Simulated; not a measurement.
# The cost of calculations on CH3ISi

CH3ISi has 6 atoms, and is taken here as neutral and with spin multiplicity 1. A run at the CCSD(T)/def2-TZVPP level (165 basis functions) took 35 s, on 2 threads of an Intel Xeon Platinum 8259CL (Cascade Lake). Every run below took under a minute.

Neighbour distances: Si–I 2.98 Å, Si–C 1.72 Å, I–H 1.61 Å, C–H 1.08 to 1.09 Å. Single points, computed with an electronic-structure code. Settings: def2-TZVPP (165 functions); core potential. Each run used 2 threads of an Intel Xeon Platinum 8259CL (Cascade Lake).
- PBE-D4: 1.6 s; energy −626.83590 hartree
- r²SCAN-D4: 2.9 s; energy −627.10639 hartree
- B3LYP-D4: 2.4 s; energy −627.17451 hartree
- PBE0-D4: 2.4 s; energy −626.88779 hartree, HOMO–LUMO gap 4.58 eV
- ωB97M-V: 8.0 s; energy −626.98512 hartree
- CCSD(T) (10 frozen orbitals): 35 s; energy −625.94064 hartree, correlation energy −0.80703 hartree

On like hardware and at like settings, r²SCAN-D4 took about 1.8 times as long as PBE-D4, ωB97M-V about 4.9 times and CCSD(T) about 21 times.

The CCSD(T) run was launched with `dft run in.yaml --threads 2 --pin off --events-out ev --progress --plain --max-ram 4352MiB`.

Each time is the wall time of a single run on a shared host, where other jobs can slow it. The program was a development build of December 2026, and later builds may differ in speed. Unless noted, its times include a search for a lower state from other starts. The results hold for the settings shown, and need not be converged.
